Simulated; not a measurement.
# Zr2P2 at 10 levels of theory: results, times and hardware

Zr2P2 has 4 atoms, and is taken here as neutral and with spin multiplicity 1. A run at the CCSD(T)/def2-TZVPP level (196 basis functions) finished in 53 s, on 4 threads of an Arm Neoverse V2, building on an earlier run. Every run below took under a minute.

Neighbour distances: Zr–Zr 2.74 Å, Zr–P 2.41 Å. Single points, computed with an electronic-structure code. Settings: no search from other starts. Hardware for each run: 4 threads of an Arm Neoverse V2.

| Method | Basis | Energy (hartree) | Correlation energy (hartree) | HOMO–LUMO gap (eV) | Wall time | Notes |
| --- | --- | --- | --- | --- | --- | --- |
| LDA | def2-TZVP (154 functions) | −774.12737 | – | 0.39 | 1.1 s | core potential; started from an earlier run |
| PBE-D4 | def2-TZVP (154 functions) | −776.56244 | – | 0.45 | 2.5 s | core potential; started from an earlier run |
| r²SCAN-D4 | def2-TZVP (154 functions) | −776.81388 | – | 0.69 | 5.5 s | core potential; started from an earlier run |
| HF | STO-3G (72 functions) | −7680.23728 | – | 6.72 | 0.85 s |  |
| r²SCAN0-D4 | def2-TZVP (154 functions) | −776.71082 | – | 2.09 | 7.0 s | core potential; started from an earlier run |
| ωB97M-V | def2-TZVP (154 functions) | −776.57505 | – | 5.25 | 16 s | core potential; started from an earlier run |
| ωB97X-V | def2-TZVP (154 functions) | −776.58784 | – | 5.51 | 9.5 s | core potential; started from an earlier run |
| MP2 | def2-TZVP (154 functions) | −775.46514 | −0.99967 | – | 2.5 s | 10 frozen orbitals; core potential; started from an earlier run |
| RPA@PBE | def2-TZVP (154 functions) | −775.79904 | −1.40385 | – | 7.5 s | 10 frozen orbitals; core potential; started from an earlier run |
| CCSD(T) | def2-TZVPP (196 functions) | −775.57934 | −1.11063 | – | 53 s | 10 frozen orbitals; core potential; started from an earlier run |

No ratio to PBE-D4/def2-TZVP is drawn for the higher levels, because of different settings or a start from an earlier run. The T1 diagnostic reaches 0.047, so coupled cluster is less dependable here than usual.

The CCSD(T)/def2-TZVPP run was launched with `dft run in.yaml --threads 4 --pin off --events-out ev --progress --plain --max-ram 3916MiB`.

Each time is the wall time of a single run on a host shared with other jobs, which makes it rough. The program was a development build of December 2026, and later builds may differ in speed. The results hold for the settings shown, and need not be converged.
